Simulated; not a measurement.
# Timings for C4H5B2F: r²SCAN, CCSD(T) and more

C4H5B2F (SMILES BC1=CB(F)C=C1) has 12 atoms, and is taken here as neutral and with spin multiplicity 1. A run at the CCSD(T)/def2-SVP level (123 basis functions) needed 12 s, on 2 threads of an Intel Xeon 6975P-C (Granite Rapids). Every run below took under a minute.

Neighbour distances include: B–F 1.32 Å, C–C 1.35 to 1.52 Å, B–C 1.54 to 1.60 Å, C–H 1.09 to 1.10 Å. Single points, computed with an electronic-structure code. Each one ran with 2 threads of an Intel Xeon 6975P-C (Granite Rapids).

| Method | Basis | Energy (hartree) | Correlation energy (hartree) | Wall time | Notes |
| --- | --- | --- | --- | --- | --- |
| MP2 | def2-TZVPP (287 functions) | −304.36400 | −1.04952 | 9.0 s | 7 frozen orbitals |
| CCSD(T) | def2-SVP (123 functions) | −303.89982 | −0.93201 | 12 s | 7 frozen orbitals |

No ratio is drawn from the two times, since the runs differ in settings.

Another geometry was used too. Neighbour distances include: B–F 1.31 Å, C–C 1.34 to 1.50 Å, B–C 1.54 to 1.59 Å, C–H 1.08 Å. Single point, computed with an electronic-structure code. Settings: def2-SVP (123 functions); no search from other starts. r²SCAN-D4 took 1.3 s on 2 threads of an Intel Xeon 6975P-C (Granite Rapids). Result: energy −304.56212 hartree, HOMO–LUMO gap 2.07 eV.

The CCSD(T)/def2-SVP run was launched with `dft run input.yaml --threads 2 --pin off --max-ram 5220MiB --events-out events.jsonl --progress --plain --runs-dir runs`.

Times are wall-clock times, each measured once on a host shared with other jobs, which makes it rough. The times of the program are those of a development build of December 2026. Unless noted, its times include a search for a lower state from other starts. The results hold for the settings shown, and need not be converged.
